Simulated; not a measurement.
# Sn2C at 3 levels of theory: results, times and hardware

The system is a crystal of composition Sn2C. A run at the HSE06 level (6 atoms, 6×6×2 k mesh) took 55 s, on 4 threads of an Arm Neoverse V2. Every run below took under five minutes.

Cell: 6 atoms, space group P3m1, edges of 3.491, 3.491 and 12.466 Å, angles of 90°, 90° and 120°, 21.92 Å³ per atom. Single points with forces and stress, computed with an electronic-structure code. Settings: no spin polarisation.
- PBE (plane waves to 420 eV with PAW; 6×6×2 mesh; also fields on a grid): 2.5 s on 4 threads of an Arm Neoverse V2; no gap, pressure 1.7 GPa, largest force 0.519 eV/Å
- r²SCAN (plane waves to 500 eV with PAW; 12×12×2 mesh; also bands on a path): 23 s on 4 threads of an Arm Neoverse N1; no gap, pressure 0.0 GPa, largest force 0.004 eV/Å
- HSE06 (plane waves to 420 eV with PAW; 6×6×2 mesh; also fields on a grid): 55 s on 4 threads of an Arm Neoverse V2; no gap, pressure −1.2 GPa, largest force 0.308 eV/Å

With matching settings and hardware, HSE06 took about 22 times as long as PBE. No ratio to PBE is drawn for r²SCAN, since the runs differ in hardware and settings.

Starting cell: 6 atoms, space group P3m1, edges of 3.525, 3.525 and 12.186 Å, angles of 90°, 90° and 120°, 21.86 Å³ per atom. Relaxation of cell and atoms, run with an electronic-structure code. Settings: plane waves to 500 eV with PAW; a 12×12×2 k mesh; no spin polarisation. r²SCAN took 3.5 min on 4 threads of an Arm Neoverse N1. Result: relaxed volume 21.92 Å³/atom, no gap.

The HSE06 run was launched with `dft run input.yaml --threads 4 --pin off --max-ram 4608MiB --backend cpu --events-out ev --progress --plain --runs-dir out`.

Each time is the wall time of a single run on a host shared with other jobs, which makes it rough. The times of the program are those of a development build of December 2026. The results hold for the settings shown, and need not be converged.
